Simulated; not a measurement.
What PBEsol and HSE06 cost for Mg31NbS32

The system is a supercell of composition Mg31NbS32 with a charge of +2 per cell. A run at the HSE06 level (64 atoms, 1×1×1 shifted k mesh) finished in 34 s, on one NVIDIA GB200 GPU and 8 threads of an Arm Neoverse V2.

Cell: 64 atoms, edges of 11.303 Å, angles of 90°, 22.56 Å³ per atom. Single point with forces, populations and analysis of states, run with an electronic-structure code. Settings: plane waves to 420 eV with PAW; a 1×1×1 shifted k mesh; spin-polarised; symmetry off. HSE06 took 34 s on one NVIDIA GB200 GPU and 8 threads of an Arm Neoverse V2. Result: largest force 0.124 eV/Å.

At one k point in this cell, the results of HSE06 may be off.

Starting cell: 64 atoms, edges of 11.303 Å, angles of 90°, 22.56 Å³ per atom. Its atoms' positions may differ from those above. Relaxation of the atoms, run with an electronic-structure code. Further output: populations. Settings: plane waves to 420 eV with PAW; a 1×1×1 shifted k mesh; spin-polarised; symmetry off. PBEsol took 12 s on one NVIDIA GB200 GPU and 8 threads of an Arm Neoverse V2. Result: gap 0.07 eV, net moment 1.00 μB.

The HSE06 run was launched with:
    dft run in.yaml --threads 8 --pin off --max-ram 118750MiB --runs-dir r --events-out ev --progress --plain --backend cuda --devices 0, --max-vram 170GiB

Each time is the wall time of a single run on a host shared with other jobs, which makes it rough. Other jobs may have used the GPU too. The times of the program are those of a development build of December 2026. With spin, its times can include a search for a lower state. Gaps lie between the cell's highest filled and lowest empty level on the k mesh. Results belong to these settings; their convergence is not shown here.
